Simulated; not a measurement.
# Timings for SiH4Se3: r²SCAN and PBE0

SiH4Se3 (SMILES [SeH][SiH]([SeH])[SeH]) has 8 atoms, and is taken here as neutral and with spin multiplicity 3, which need not be its ground state. A run at the PBE0/def2-TZVPD level (250 basis functions) needed 2.4 min, on 2 threads of an Arm Neoverse V2. Every run below took under five minutes.

Neighbour distances: Si–Se 2.28 Å, Se–H 1.47 Å, Si–H 1.49 Å. Single point, run with an electronic-structure code. Settings: def2-TZVPD (250 functions); unrestricted. PBE0 took 2.4 min on 2 threads of an Arm Neoverse V2. Result: energy −7495.52204 hartree.

Another geometry was used too. Neighbour distances: Si–Se 2.30 to 2.31 Å, Se–H 1.44 Å, Si–H 1.46 Å. Single point, run with an electronic-structure code. Settings: def2-SVP (134 functions); unrestricted; no search from other starts. r²SCAN-D4 took 8.1 s on 2 threads of an Arm Neoverse V2. Result: energy −7495.46991 hartree.

The PBE0/def2-TZVPD run was launched with `dft run input.yaml --threads 2 --pin off --max-ram 6090MiB --events-out events.jsonl --progress --plain --runs-dir runs`.

Each time is the wall time of a single run on a shared host, where other jobs can slow it. The program was a development build of December 2026, and later builds may differ in speed. Unless noted, its times include a search for a lower state from other starts. The results hold for the settings shown, and need not be converged.
